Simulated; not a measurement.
How long does B3LYP take for Ga4N4H4Cl4?

Ga4N4H4Cl4 has 16 atoms, and is taken here with a charge of −1 and with spin multiplicity 2. A run at the B3LYP-D4/def2-TZVP level (488 basis functions) finished in 14 s, on one NVIDIA H100 GPU and 2 threads of an AMD EPYC 7R13 (Zen 3), building on an earlier run.

Neighbour distances: Ga–Ga 2.85 Å, Ga–Cl 2.16 Å, Ga–N 1.99 Å, N–H 1.03 Å. Single points, run with an electronic-structure code. Settings: def2-TZVP (488 functions); unrestricted; no search from other starts; density fitting. Hardware for each run: one NVIDIA H100 GPU and 2 threads of an AMD EPYC 7R13 (Zen 3).

Method    Energy (hartree)  Wall time  Notes
PBE-D4    −9760.17471       6.0 s      started from an earlier run
B3LYP-D4  −9762.60033       14 s       started from an earlier run
PBE0-D4   −9760.47852       8.0 s

No ratio to PBE-D4 is drawn for B3LYP-D4 or PBE0-D4, because of different settings or a start from an earlier run. The highest filled level lies above zero in at least one run, where the extra charge is then held only by the finite basis.

The B3LYP-D4 run was launched with:
    dft run in.yaml --threads 2 --pin off --events-out ev --progress --plain --max-ram 32768MiB --backend cuda --devices 0, --max-vram 18GiB

Each time is the wall time of a single run on a shared host, where other jobs can slow it. Other jobs may have used the GPU too. The times of the program are those of a development build of December 2026. Results belong to these settings; their convergence is not shown here.
